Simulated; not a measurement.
# What HF and r²SCAN cost for CFISi

CFISi (SMILES FC(=[Si])I) has 4 atoms, and is taken here as neutral and with spin multiplicity 3, which need not be its ground state. A run at the r²SCAN-D4/def2-SVP level (72 basis functions) took 6.9 s, on 1 thread of an Intel Xeon at 2.5 GHz (Skylake/Cascade Lake). Every run below took under a minute.

Neighbour distances: C–I 2.19 Å, Si–C 1.87 Å, C–F 1.34 Å. Single points, computed with an electronic-structure code. Settings: unrestricted. Hardware for each run: 1 thread of an Intel Xeon at 2.5 GHz (Skylake/Cascade Lake).
- r²SCAN-D4 (def2-SVP, 72 functions; no search from other starts; core potential): 6.9 s; energy −724.83541 hartree
- HF (STO-3G, 46 functions): 9.9 s; energy −7271.62211 hartree

No ratio is drawn from the two times, since the runs differ in settings.

The r²SCAN-D4/def2-SVP run was launched with `dft run input.yaml --threads 1 --pin off --max-ram 2610MiB --events-out events.jsonl --progress --plain --runs-dir runs`.

Times are wall-clock times, each measured once on a shared host, where other jobs can slow it. The program was a development build of December 2026, and later builds may differ in speed. Unless noted, its times include a search for a lower state from other starts. The results hold for the settings shown, and need not be converged.
